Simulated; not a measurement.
How long does CCSD(T) take for SiN2H?

SiN2H has 4 atoms, and is taken here with a charge of +1 and with spin multiplicity 1. A run at the CCSD(T)/def2-TZVPP level (118 basis functions) needed 66 s, on 1 thread of an AMD EPYC 7R13 (Zen 3).

Neighbour distances: Si–N 1.57 to 1.63 Å, N–H 1.01 Å. Single points, run with an electronic-structure code.

Method          Basis                       Energy (hartree)  Correlation energy (hartree)  Wall time  Hardware                         Notes
BLYP            cc-pVTZ (108 functions)     −399.13000        –                             16 s       1 thread, AMD EPYC 7R13 (Zen 3)  unrestricted
PBE             cc-pVTZ (108 functions)     −398.86524        –                             15 s       1 thread, AMD EPYC 7R13 (Zen 3)  unrestricted
r²SCAN          cc-pVTZ (108 functions)     −399.05021        –                             31 s       1 thread, AMD EPYC 7R13 (Zen 3)  unrestricted; also forces
HF              cc-pVTZ (108 functions)     −397.99672        –                             26 s       1 thread, AMD EPYC 7R13 (Zen 3)  unrestricted
B3LYP           cc-pVTZ (108 functions)     −399.14671        –                             18 s       1 thread, AMD EPYC 7R13 (Zen 3)  unrestricted
PBE0            cc-pVTZ (108 functions)     −398.87421        –                             17 s       1 thread, AMD EPYC 7R13 (Zen 3)  unrestricted; also forces
ωB97M-V         cc-pVTZ (108 functions)     −399.06519        –                             54 s       1 thread, AMD EPYC 7R13 (Zen 3)  unrestricted; also forces
B2PLYP          cc-pVTZ (108 functions)     −398.92526        –                             32 s       1 thread, AMD EPYC 7R13 (Zen 3)  7 frozen orbitals; unrestricted
MP2             6-31G (33 functions)        −398.01838        −0.27316                      0.67 s     1 thread, Arm Neoverse V2        7 frozen orbitals
RPA@PBE         cc-pVTZ (108 functions)     −398.69285        −0.77839                      20 s       1 thread, AMD EPYC 7R13 (Zen 3)  7 frozen orbitals; unrestricted
SC-NEVPT2(2,4)  STO-3G (20 functions)       −393.37949        –                             0.60 s     1 thread, Arm Neoverse V2        frozen core
CCSD(T)         def2-TZVPP (118 functions)  −398.45688        −0.53338                      66 s       1 thread, AMD EPYC 7R13 (Zen 3)  7 frozen orbitals

No ratio to PBE/cc-pVTZ is drawn for the higher levels, because of different hardware or settings or searches for a lower state. ⟨S²⟩ of the unrestricted determinant reaches 1.48, against 0.00 for a pure spin state. The T1 diagnostic reaches 0.089, so coupled cluster is less dependable here than usual.

The CCSD(T)/def2-TZVPP run was launched with:
    dft run in.yaml --threads 1 --pin off --events-out ev --progress --plain --max-ram 4096MiB --backend cpu

Times are wall-clock times, each measured once on a host shared with other jobs, which makes it rough. The program was a development build of December 2026, and later builds may differ in speed. Unless noted, its times include a search for a lower state from other starts. Results belong to these settings; their convergence is not shown here.
